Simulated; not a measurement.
# Timings for C3H5BrF: r²SCAN, CCSD(T) and more

C3H5BrF has 10 atoms, and is taken here with a charge of +1 and with spin multiplicity 1. A run at the CCSD(T)/def2-SVP level (113 basis functions) needed 9.9 s, on 2 threads of an Intel Xeon 6975P-C (Granite Rapids). Every run below took under a minute.

Neighbour distances: C–Br 1.97 to 2.44 Å, C–F 1.28 Å, C–C 1.46 Å, C–H 1.10 to 1.11 Å. Single points, computed with an electronic-structure code. Hardware for each run: 2 threads of an Intel Xeon 6975P-C (Granite Rapids).

| Method | Basis | Energy (hartree) | Correlation energy (hartree) | HOMO–LUMO gap (eV) | Wall time | Notes |
| --- | --- | --- | --- | --- | --- | --- |
| PBE0 | def2-TZVPD (253 functions) | −2790.55818 | – | 5.28 | 7.5 s | also forces |
| MP2 | def2-TZVPP (242 functions) | −2789.16001 | −1.00479 | – | 6.6 s | 13 frozen orbitals |
| CCSD(T) | def2-SVP (113 functions) | −2788.45226 | −0.87509 | – | 9.9 s | 13 frozen orbitals |

No ratio to PBE0/def2-TZVPD is drawn for MP2/def2-TZVPP or CCSD(T)/def2-SVP, since the runs differ in settings.

Another geometry was used too. Neighbour distances: C–Br 2.00 to 2.44 Å, C–F 1.29 Å, C–C 1.44 to 1.46 Å, C–H 1.09 to 1.10 Å. Single point, run with an electronic-structure code. Settings: def2-SVP (113 functions); no search from other starts. r²SCAN-D4 took 1.6 s on 2 threads of an Intel Xeon 6975P-C (Granite Rapids). Result: energy −2790.40582 hartree.

The CCSD(T)/def2-SVP run was launched with `dft run input.yaml --threads 2 --pin off --max-ram 4350MiB --events-out events.jsonl --progress --plain --runs-dir runs`.

Each time is the wall time of a single run on a host shared with other jobs, which makes it rough. The times of the program are those of a development build of December 2026. Unless noted, its times include a search for a lower state from other starts. The results hold for the settings shown, and need not be converged.
